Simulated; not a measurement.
# Timings for K2BaH4: PBEsol and r²SCAN

The system is a crystal of composition K2BaH4. A relaxation of cell and atoms at the r²SCAN+rVV10 level (7 atoms, 6×6×4 k mesh) needed 91 s, on 4 threads of an Arm Neoverse V1. Every run below took under five minutes.

Starting cell: 7 atoms, space group C2/m, edges of 7.042, 7.042 and 6.903 Å, angles of 106.5°, 106.5° and 33.1°, 25.49 Å³ per atom. Relaxation of cell and atoms, computed with an electronic-structure code. Settings: plane waves to 500 eV with PAW; a 6×6×4 k mesh; no spin polarisation. r²SCAN+rVV10 took 91 s on 4 threads of an Arm Neoverse V1. Result: relaxed volume 25.77 Å³/atom, gap 2.62 eV.

Starting cell: 7 atoms, space group P1, edges of 7.099, 7.182 and 6.911 Å, angles of 106.5°, 106.5° and 32.9°, 26.15 Å³ per atom. Relaxation of cell and atoms, computed with an electronic-structure code. Further output: fields on a grid. Settings: plane waves to 420 eV with PAW; a 4×4×4 k mesh; no spin polarisation. PBEsol took 31 s on 4 threads of an Arm Neoverse V1. Result: relaxed volume 25.52 Å³/atom, gap 2.31 eV.

The r²SCAN+rVV10 run was launched with `dft run input.yaml --threads 4 --pin off --max-ram 4608MiB --backend cpu --events-out ev --progress --plain --runs-dir out`.

Each time is the wall time of a single run on a shared host, where other jobs can slow it. The times of the program are those of a development build of December 2026. Gaps are read on the k mesh, which can miss the band edges. The results hold for the settings shown, and need not be converged.
